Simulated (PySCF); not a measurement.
# The cost of calculations on TlH4

TlH4 has 5 atoms, and is taken here with a charge of −1 and with spin multiplicity 1. A run at the r²SCAN level (46 basis functions) finished in 1.2 s in PySCF, on 2 threads of an Arm Neoverse V2, building on an earlier run.

Neighbour distances: Tl–H 1.80 Å. Single points with forces, run with PySCF 2.14.0. Settings: Tl def2-SVP with ECP60, H def2-SVP (46 functions); density fitting; started from an earlier run. Hardware for each run: 2 threads of an Arm Neoverse V2.

| Method | Energy (hartree) | HOMO–LUMO gap (eV) | Wall time |
| --- | --- | --- | --- |
| revPBE | −174.93370 | 6.30 | 0.90 s |
| r²SCAN | −174.93246 | 6.81 | 1.2 s |

No cost ratio is given, because of a start from an earlier run.

The r²SCAN run was launched with `OMP_NUM_THREADS=2 python run.py`.

Times are wall-clock times, each measured once on a host shared with other jobs, which makes it rough. The results hold for the settings shown, and need not be converged.
